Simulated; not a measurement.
# Timings for Ti8AgO16: PBE, HSE06 and more

The system is a supercell of composition Ti8AgO16 with a charge of −1 per cell. A run at the HSE06 level (25 atoms, 1×1×1 shifted k mesh) needed 29 s, on 8 threads of an Arm Neoverse V1, building on an earlier run. Every run below took under a minute.

Cell: 25 atoms, edges of 7.597, 7.597 and 5.545 Å, angles of 110°, 110° and 90°, 11.20 Å³ per atom. Single points with forces, computed with an electronic-structure code. Settings: a 1×1×1 shifted k mesh; no spin polarisation. Each run used 8 threads of an Arm Neoverse V1.
- PBE (plane waves to 550 eV with PAW (an earlier set)): 4.6 s; gap 0.24 eV, largest force 0.022 eV/Å
- r²SCAN (plane waves to 500 eV with PAW (an earlier set)): 6.7 s; gap 0.28 eV, largest force 0.227 eV/Å
- HSE06 (plane waves to 420 eV with PAW (an earlier set); started from an earlier run; also populations and analysis of states): 29 s; gap 0.79 eV, largest force 0.360 eV/Å

No ratio to PBE is drawn for r²SCAN or HSE06, since the runs differ in settings. At one k point in this cell, the results of HSE06 may be off.

The HSE06 run was launched with `dft run input.yaml --threads 8 --pin off --max-ram 19783MiB --backend cpu --events-out ev --progress --plain --runs-dir out`.

Times are wall-clock times, each measured once on a shared host, where other jobs can slow it. The times of the program are those of a development build of December 2026. Gaps lie between the cell's highest filled and lowest empty level on the k mesh. The 1×1×1 mesh is coarse, and a denser one would cost more. Results belong to these settings; their convergence is not shown here.
